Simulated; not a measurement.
# Timings for C3H5FO2: HF and r²SCAN

C3H5FO2 (SMILES COCC(=O)F) has 11 atoms, and is taken here as neutral and with spin multiplicity 1. A run at the r²SCAN-D4/def2-SVP level (109 basis functions) finished in 1.6 s, on 2 threads of an Intel Xeon.

Neighbour distances: C–F 1.35 Å, C–O 1.18 to 1.41 Å, C–C 1.51 Å, C–H 1.09 to 1.10 Å. Single points, computed with an electronic-structure code. Hardware for each run: 2 threads of an Intel Xeon.
- r²SCAN-D4 (def2-SVP, 109 functions; no search from other starts): 1.6 s; energy −367.13947 hartree
- HF (STO-3G, 35 functions): 0.27 s; energy −360.82270 hartree

No cost ratio is given, since the runs differ in settings.

The r²SCAN-D4/def2-SVP run was launched with `dft run input.yaml --threads 2 --pin off --max-ram 4350MiB --events-out events.jsonl --progress --plain --runs-dir runs`.

Each time is the wall time of a single run on a host shared with other jobs, which makes it rough. The times of the program are those of a development build of December 2026. Unless noted, its times include a search for a lower state from other starts. Results belong to these settings; their convergence is not shown here.
